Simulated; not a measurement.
# Timings for C2H2Si: HF and r²SCAN

C2H2Si (SMILES [C]#[Si][CH2-]) has 5 atoms, and is taken here with a charge of −1 and with spin multiplicity 2. A run at the r²SCAN-D4/def2-SVPD level (80 basis functions) took 2.7 s, on 1 thread of an Arm Neoverse V2. Every run below took under ten seconds.

Neighbour distances: Si–C 1.71 to 1.78 Å, C–H 1.10 Å. Single points, computed with an electronic-structure code. Settings: unrestricted. Each run used 1 thread of an Arm Neoverse V2.

| Method | Basis | Energy (hartree) | Wall time | Notes |
| --- | --- | --- | --- | --- |
| r²SCAN-D4 | def2-SVPD (80 functions) | −366.50232 | 2.7 s | no search from other starts |
| HF | STO-3G (21 functions) | −361.12280 | 0.20 s |  |

No cost ratio is given, since the runs differ in settings. ⟨S²⟩ of the unrestricted determinant reaches 1.89, against 0.75 for a pure spin state.

The r²SCAN-D4/def2-SVPD run was launched with `dft run input.yaml --threads 1 --pin off --max-ram 2610MiB --events-out events.jsonl --progress --plain --runs-dir runs`.

Times are wall-clock times, each measured once on a shared host, where other jobs can slow it. The times of the program are those of a development build of December 2026. Unless noted, its times include a search for a lower state from other starts. The results hold for the settings shown, and need not be converged.
